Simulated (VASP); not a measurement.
Sr2Ag at 2 levels of theory: results, times and hardware

The system is a crystal of composition Sr2Ag. A run at the HSE06 level (6 atoms, 3×3×3 k mesh) finished in 53 min in VASP, with 1 MPI rank on an Intel Xeon.

Cell: 6 atoms, space group I4/mmm, edges of 4.765, 4.765 and 9.058 Å, angles of 74.7°, 74.7° and 90°, 31.82 Å³ per atom. Single points with forces and stress, computed with VASP 6.6.1. Settings: no spin polarisation.

Method  Basis                    k mesh  Gap (eV)  Pressure (GPa)  Largest force (eV/Å)  Wall time  Hardware
PBE     PAW (Ag, Sr_sv), 520 eV  7×7×7   none      5.3             0.844                 4.8 min    1 MPI rank, AMD EPYC 7R13 (Zen 3)
HSE06   PAW (Ag, Sr_sv), 400 eV  3×3×3   none      6.2             0.933                 53 min     1 MPI rank, Intel Xeon

No ratio is drawn from the two times, since the runs differ in hardware and settings. The forces show that the atoms are well away from equilibrium. The time of HSE06 includes a first step with PBE, which took 31 s.

Each step of the HSE06 run was launched with:
    mpirun -np 1 vasp_std > vasp.out

Times are wall-clock times, each measured once on a host shared with other jobs, which makes it rough. The 3×3×3 mesh is coarse, and a denser one would cost more. The results hold for the settings shown, and need not be converged.
